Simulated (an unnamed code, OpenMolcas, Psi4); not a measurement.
# What PBE and CCSD(T) cost for Si2NH6

Si2NH6 (SMILES [SiH2]N[SiH3]) has 9 atoms, and is taken here as neutral and with spin multiplicity 4, which need not be its ground state. A run at the CCSD(T)/cc-pVDZ level (80 basis functions) finished in 38 s in the unnamed code, on 1 thread of an Arm Neoverse V1.

Neighbour distances: Si–N 1.73 Å, Si–H 1.48 to 1.49 Å, N–H 1.01 Å. Single points, computed with the unnamed code. Settings: cc-pVDZ (80 functions); unrestricted. Each run used 1 thread of an Arm Neoverse V1.

| Method | Energy (hartree) | Correlation energy (hartree) | Wall time | Notes |
| --- | --- | --- | --- | --- |
| PBE | −636.71146 | – | 13 s |  |
| revPBE | −636.95128 | – | 13 s |  |
| r²SCAN | −637.00353 | – | 28 s |  |
| HF | −635.57022 | – | 5.4 s |  |
| B3LYP | −637.12629 | – | 18 s |  |
| HSE06 | −636.75647 | – | 19 s |  |
| ωB97M-V | −636.98408 | – | 2.9 min |  |
| B2PLYP | −636.75478 | – | 15 s | 11 frozen orbitals |
| MP2 | −635.90564 | −0.33542 | 4.5 s | 11 frozen orbitals |
| RPA@PBE | −636.18663 | −0.67701 | 24 s | 11 frozen orbitals |
| CCSD(T) | −635.97489 | −0.40466 | 38 s | 11 frozen orbitals |

No ratio to PBE is drawn for the higher levels, because of different settings or searches for a lower state. MP2 gives 83 % of the correlation energy of CCSD(T).

The geometry is the same as above. Single points, run with Psi4 1.11. Settings: cc-pVDZ (80 functions); unrestricted.

| Method | Energy (hartree) | Correlation energy (hartree) | Dipole (D) | Hardware | Notes |
| --- | --- | --- | --- | --- | --- |
| SVWN5 | −634.27099 | – | 1.47 | 1 thread, Intel Xeon 6975P-C (Granite Rapids) | also forces |
| TPSS | −637.15663 | – | 1.39 | 1 thread, Intel Xeon 6975P-C (Granite Rapids) | also forces |
| HF | −635.57022 | – | 1.22 | 1 thread, AMD EPYC 9R45 (Zen 5) |  |
| M06-2X | −636.99637 | – | 1.01 | 1 thread, Intel Xeon 6975P-C (Granite Rapids) | also forces |
| DSD-PBEP86 | −636.36542 | – | – | 1 thread, Intel Xeon Platinum 8488C (Sapphire Rapids) | 11 frozen orbitals; density fitting for correlation |
| MP2 | −635.90564 | −0.33542 | – | 1 thread, AMD EPYC 9R45 (Zen 5) | 11 frozen orbitals |
| MP3 | −635.95134 | −0.38112 | – | 1 thread, Intel Xeon Platinum 8488C (Sapphire Rapids) | 11 frozen orbitals |
| CCSD(T) | −635.97489 | −0.40466 | – | 1 thread, Intel Xeon 6975P-C (Granite Rapids) | 11 frozen orbitals |

MP2 gives 83 % of the correlation energy of CCSD(T).

The geometry is the same as above. Single points, run with OpenMolcas 26.06. Settings: cc-pVDZ (80 functions). Each run used 1 thread of an AMD EPYC 7R43 (Zen 3).

| Method | Energy (hartree) | Dipole (D) | Notes |
| --- | --- | --- | --- |
| PBE | −636.71146 | 1.42 | unrestricted |
| r²SCAN | −637.00356 | 1.26 | unrestricted |
| HF | −635.57022 | 1.22 | unrestricted |
| PBE0 | −636.77221 | 1.25 | unrestricted |
| CCSD(T) | −635.97489 | – | 11 frozen orbitals; restricted open-shell |

The CCSD(T) (unnamed code) run was launched with `dft run in.yaml --threads 1 --pin off --max-ram 3480MiB --events-out events.jsonl --progress --plain --runs-dir runs`.

Times are wall-clock times, each measured once on a shared host, where other jobs can slow it. The unnamed code was a development build of December 2026, and later builds may differ in speed. Unless noted, its times include a search for a lower state from other starts. Results belong to these settings; their convergence is not shown here.
